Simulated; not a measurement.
CH5Cl2Si: results and run times by method

CH5Cl2Si has 9 atoms, and is taken here with a charge of −1 and with spin multiplicity 1. A run at the CCSD(T)/def2-TZVPPD level (272 basis functions) needed 25 s, on 8 threads of an AMD EPYC 9R45 (Zen 5). Every run below took under a minute.

Neighbour distances: C–Cl 1.82 Å, Si–C 1.90 Å, Si–H 1.49 to 1.52 Å, C–H 1.09 Å. No bond of normal length joins Cl and CH5ClSi, which come within 2.72 Å. The geometry need not be a minimum. Single points, run with an electronic-structure code. Each one ran with 8 threads of an AMD EPYC 9R45 (Zen 5).

Method     Basis                        Energy (hartree)  Correlation energy (hartree)  HOMO–LUMO gap (eV)  Wall time  Notes
BLYP-D4    def2-TZVPPD (272 functions)  −1251.12384       –                             –                   0.70 s
PBE-D4     def2-TZVPPD (272 functions)  −1250.56446       –                             –                   0.60 s
B97M-V     def2-TZVPPD (272 functions)  −1250.83364       –                             –                   1.9 s
r²SCAN-D4  def2-TZVPPD (272 functions)  −1251.03251       –                             –                   1.1 s
HF         STO-3G (37 functions)        −1235.00916       –                             –                   0.10 s
B3LYP-D4   def2-TZVPPD (272 functions)  −1251.21863       –                             –                   0.95 s
PBE0-D4    def2-TZVPPD (272 functions)  −1250.67389       –                             5.71                0.95 s
ωB97M-V    def2-TZVPPD (272 functions)  −1251.04715       –                             –                   2.2 s
B2PLYP     def2-TZVPPD (272 functions)  −1250.72253       –                             –                   1.6 s      16 frozen orbitals
MP2        def2-QZVPPD (462 functions)  −1249.63394       −0.77628                      –                   5.5 s      16 frozen orbitals
RPA@PBE    def2-TZVPPD (272 functions)  −1250.00446       −1.23818                      –                   1.4 s      16 frozen orbitals
CCSD(T)    def2-TZVPPD (272 functions)  −1249.63458       −0.81203                      –                   25 s       16 frozen orbitals

With matching settings and hardware, B2PLYP/def2-TZVPPD took about 0.85 times as long as B97M-V/def2-TZVPPD, RPA@PBE/def2-TZVPPD about 0.72 times and CCSD(T)/def2-TZVPPD about 13 times. A ratio under one can come from fewer iterations or a quieter host. No ratio to B97M-V/def2-TZVPPD is drawn for B3LYP-D4/def2-TZVPPD, PBE0-D4/def2-TZVPPD or MP2/def2-QZVPPD, because of different settings or a very short run.

The CCSD(T)/def2-TZVPPD run was launched with:
    dft run in.yaml --threads 8 --pin off --events-out ev --progress --plain --max-ram 19148MiB

Each time is the wall time of a single run on a shared host, where other jobs can slow it. The program was a development build of December 2026, and later builds may differ in speed. Unless noted, its times include a search for a lower state from other starts. Results belong to these settings; their convergence is not shown here.
